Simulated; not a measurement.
# How long does r²SCAN take for ScCuSe2?

The system is a crystal of composition ScCuSe2. A relaxation of cell and atoms at the r²SCAN+rVV10 level (8 atoms, 6×6×2 k mesh) finished in 88 s, on 4 threads of an AMD EPYC 9B14 (Zen 4). Every run below took under five minutes.

Starting cell: 8 atoms, space group P4/nmm, edges of 3.628, 3.628 and 11.569 Å, angles of 90°, 19.04 Å³ per atom. Relaxation of cell and atoms, run with an electronic-structure code. Further output: fields on a grid. Settings: plane waves to 500 eV with PAW; a 6×6×2 k mesh; no spin polarisation. r²SCAN+rVV10 took 88 s on 4 threads of an AMD EPYC 9B14 (Zen 4). Result: relaxed volume 19.33 Å³/atom, no gap.

Starting cell: 8 atoms, space group P1, edges of 3.657, 3.603 and 11.867 Å, angles of 89.7°, 88.8° and 91.3°, 19.53 Å³ per atom. Relaxation of cell and atoms, run with an electronic-structure code. Further output: fields on a grid. Settings: plane waves to 420 eV with PAW; a 6×6×2 k mesh; no spin polarisation. PBEsol took 88 s on 4 threads of an AMD EPYC 9B14 (Zen 4). Result: relaxed volume 19.06 Å³/atom, no gap.

The r²SCAN+rVV10 run was launched with `dft run input.yaml --threads 4 --pin off --max-ram 4608MiB --backend cpu --events-out ev --progress --plain --runs-dir out`.

Each time is the wall time of a single run on a shared host, where other jobs can slow it. The times of the program are those of a development build of December 2026. Results belong to these settings; their convergence is not shown here.
